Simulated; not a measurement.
ScZn2: results and run times by method

The system is a crystal of composition ScZn2. A relaxation of cell and atoms at the r²SCAN level (6 atoms, 10×10×10 k mesh) needed 68 s, on 1 thread of a virtual AMD Turin (Zen 5). Every run below took under five minutes.

Starting cell: 6 atoms, space group Fd-3m, edges of 5.213 Å, angles of 60°, 16.69 Å³ per atom. Relaxations of cell and atoms, computed with an electronic-structure code. Settings: a 10×10×10 k mesh; no spin polarisation.

Method  Basis        Relaxed volume (Å³/atom)  Gap (eV)  Wall time  Hardware
PBE     PAW, 420 eV  17.04                     none      21 s       1 thread, Intel Xeon 6975P-C (Granite Rapids)
r²SCAN  PAW, 500 eV  16.55                     none      68 s       1 thread, virtual AMD Turin (Zen 5)

No ratio is drawn from the two times, since the runs differ in hardware and settings.

The r²SCAN run was launched with:
    dft run input.yaml --threads 1 --pin off --max-ram 3072MiB --backend cpu --events-out ev --progress --plain --runs-dir out

Each time is the wall time of a single run on a host shared with other jobs, which makes it rough. The program was a development build of December 2026, and later builds may differ in speed. The results hold for the settings shown, and need not be converged.
